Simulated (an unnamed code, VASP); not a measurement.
The cost of calculations on PtAg2S3

The system is a crystal of composition PtAg2S3. A relaxation of cell and atoms at the r²SCAN+rVV10 level (6 atoms, 8×8×8 k mesh) finished in 11 min in the unnamed code, on 2 threads of an Arm Neoverse V2.

Starting cell: 6 atoms, space group Imm2, edges of 6.793 Å, angles of 144.5°, 57.9° and 135.8°, 20.96 Å³ per atom. Relaxation of cell and atoms, run with the unnamed code. Settings: plane waves to 500 eV with PAW; an 8×8×8 k mesh; no spin polarisation. r²SCAN+rVV10 took 11 min on 2 threads of an Arm Neoverse V2. Result: relaxed volume 21.33 Å³/atom, no gap.

The cell is the same as at the start above. Single point with forces and stress, computed with VASP 6.6.1. Settings: plane waves to 500 eV with PAW (Ag, Pt, S); a 6×6×6 k mesh; no spin polarisation; PBEsol. Result: no gap, pressure 0.0 GPa, largest force 0.015 eV/Å.

The r²SCAN+rVV10 run was launched with:
    dft run input.yaml --threads 2 --pin off --max-ram 2211MiB --backend cpu --events-out ev --progress --plain --runs-dir out

Times are wall-clock times, each measured once on a shared host, where other jobs can slow it. The unnamed code was a development build of December 2026, and later builds may differ in speed. Results belong to these settings; their convergence is not shown here.
